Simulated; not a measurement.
# C4H3BF2 at 2 levels of theory: results, times and hardware

C4H3BF2 (SMILES FC1=CBC=C1F) has 10 atoms, and is taken here as neutral and with spin multiplicity 1. A run at the r²SCAN-D4/def2-SVP level (113 basis functions) finished in 2.3 s, on 2 threads of an Arm Neoverse V2.

Neighbour distances include: C–F 1.33 Å, C–C 1.33 to 1.50 Å, B–C 1.57 Å, C–H 1.08 Å. Single points, computed with an electronic-structure code. Hardware for each run: 2 threads of an Arm Neoverse V2.

| Method | Basis | Energy (hartree) | HOMO–LUMO gap (eV) | Wall time | Notes |
| --- | --- | --- | --- | --- | --- |
| r²SCAN-D4 | def2-SVP (113 functions) | −378.21699 | 2.13 | 2.3 s | no search from other starts |
| HF | STO-3G (38 functions) | −371.74699 | – | 0.18 s |  |

No cost ratio is given, since the runs differ in settings.

The r²SCAN-D4/def2-SVP run was launched with `dft run input.yaml --threads 2 --pin off --max-ram 5220MiB --events-out events.jsonl --progress --plain --runs-dir runs`.

Times are wall-clock times, each measured once on a shared host, where other jobs can slow it. The program was a development build of December 2026, and later builds may differ in speed. Unless noted, its times include a search for a lower state from other starts. The results hold for the settings shown, and need not be converged.
